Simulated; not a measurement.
# GaSi2HF at 3 levels of theory: results, times and hardware

GaSi2HF (SMILES F[SiH]=[Si+][Ga]) has 5 atoms, and is taken here with a charge of +1 and with spin multiplicity 1. A run at the PBE0/def2-TZVPD level (189 basis functions) took 27 s, on 2 threads of an Arm Neoverse V2. Every run below took under a minute.

Neighbour distances: Ga–Si 2.77 Å, Si–Si 2.24 Å, Si–F 1.62 Å, Si–H 1.46 Å. Single points, run with an electronic-structure code. Each one ran with 2 threads of an Arm Neoverse V2.

| Method | Basis | Energy (hartree) | HOMO–LUMO gap (eV) | Wall time | Notes |
| --- | --- | --- | --- | --- | --- |
| r²SCAN-D4 | def2-SVP (87 functions) | −2603.35238 | 0.46 | 1.7 s | no search from other starts |
| HF | STO-3G (42 functions) | −2570.35165 | – | 1.1 s |  |

No ratio is drawn from the two times, since the runs differ in settings.

Another geometry was used too. Neighbour distances: Ga–Si 2.88 Å, Si–Si 2.32 Å, Si–F 1.65 Å, Si–H 1.49 Å. Single point, run with an electronic-structure code. Settings: def2-TZVPD (189 functions). PBE0 took 27 s on 2 threads of an Arm Neoverse V2. Result: energy −2603.45137 hartree.

The PBE0/def2-TZVPD run was launched with `dft run input.yaml --threads 2 --pin off --max-ram 4350MiB --events-out events.jsonl --progress --plain --runs-dir runs`.

Times are wall-clock times, each measured once on a shared host, where other jobs can slow it. The program was a development build of December 2026, and later builds may differ in speed. Unless noted, its times include a search for a lower state from other starts. Results belong to these settings; their convergence is not shown here.
